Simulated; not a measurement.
# MgSi2NH7O at 8 levels of theory: results, times and hardware

MgSi2NH7O has 12 atoms, and is taken here with a charge of +1 and with spin multiplicity 2. A run at the CCSD(T)/def2-TZVPP level (276 basis functions) needed 27 s, on one NVIDIA H100 GPU and 2 threads of an AMD EPYC 7R13 (Zen 3). Every run below took under a minute.

Neighbour distances include: Mg–Si 3.10 Å, Si–N 1.71 Å, Mg–O 1.75 Å, Mg–N 1.92 Å. Single points, run with an electronic-structure code. Settings: unrestricted. Each one ran with one NVIDIA H100 GPU and 2 threads of an AMD EPYC 7R13 (Zen 3).

| Method | Basis | Energy (hartree) | Correlation energy (hartree) | Wall time | Notes |
| --- | --- | --- | --- | --- | --- |
| PBE-D4 | def2-TZVPP (276 functions) | −912.53268 | – | 13 s |  |
| r²SCAN-D4 | def2-TZVPP (276 functions) | −912.96291 | – | 20 s |  |
| B3LYP-D4 | def2-TZVPP (276 functions) | −913.18647 | – | 14 s |  |
| PBE0-D4 | def2-TZVPP (276 functions) | −912.60265 | – | 11 s |  |
| ωB97M-V | def2-TZVPP (276 functions) | −912.98261 | – | 12 s |  |
| B2PLYP | def2-TZVPP (276 functions) | −912.69490 | – | 13 s | 13 frozen orbitals |
| MP2 | def2-QZVPP (527 functions) | −911.74038 | −0.94426 | 19 s | 13 frozen orbitals |
| CCSD(T) | def2-TZVPP (276 functions) | −911.70417 | −0.94395 | 27 s | 13 frozen orbitals |

No ratio to PBE-D4/def2-TZVPP is drawn for the higher levels, because of different settings or searches for a lower state.

The CCSD(T)/def2-TZVPP run was launched with `dft run in.yaml --threads 2 --pin off --events-out ev --progress --plain --max-ram 32768MiB --backend cuda --devices 0, --max-vram 18GiB`.

Times are wall-clock times, each measured once on a host shared with other jobs, which makes it rough. Other jobs may have used the GPU too. The times of the program are those of a development build of December 2026. Unless noted, its times include a search for a lower state from other starts. Results belong to these settings; their convergence is not shown here.
